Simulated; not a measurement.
# The cost of calculations on NiSi2

NiSi2 has 3 atoms, and is taken here with a charge of +1 and with spin multiplicity 2. A run at the PBE0-D4/def2-TZVP level (119 basis functions) finished in 43 s, on 4 threads of an Arm Neoverse V1.

Neighbour distances: Ni–Si 2.12 Å, Si–Si 2.17 Å. Single points, run with an electronic-structure code. Settings: def2-TZVP (119 functions); unrestricted. Each one ran with 4 threads of an Arm Neoverse V1.

| Method | Energy (hartree) | Wall time | Notes |
| --- | --- | --- | --- |
| PBE-D4 | −2086.49832 | 6.5 s | no search from other starts; started from an earlier run |
| r²SCAN-D4 | −2086.93182 | 17 s | no search from other starts; started from an earlier run |
| PBE0-D4 | −2086.49887 | 43 s |  |

No ratio to PBE-D4 is drawn for r²SCAN-D4 or PBE0-D4, because of different settings or a start from an earlier run. ⟨S²⟩ of the unrestricted determinant reaches 1.32, against 0.75 for a pure spin state.

The PBE0-D4 run was launched with `dft run in.yaml --threads 4 --pin off --events-out ev --progress --plain --max-ram 3916MiB`.

Each time is the wall time of a single run on a shared host, where other jobs can slow it. The program was a development build of December 2026, and later builds may differ in speed. Unless noted, its times include a search for a lower state from other starts. Results belong to these settings; their convergence is not shown here.
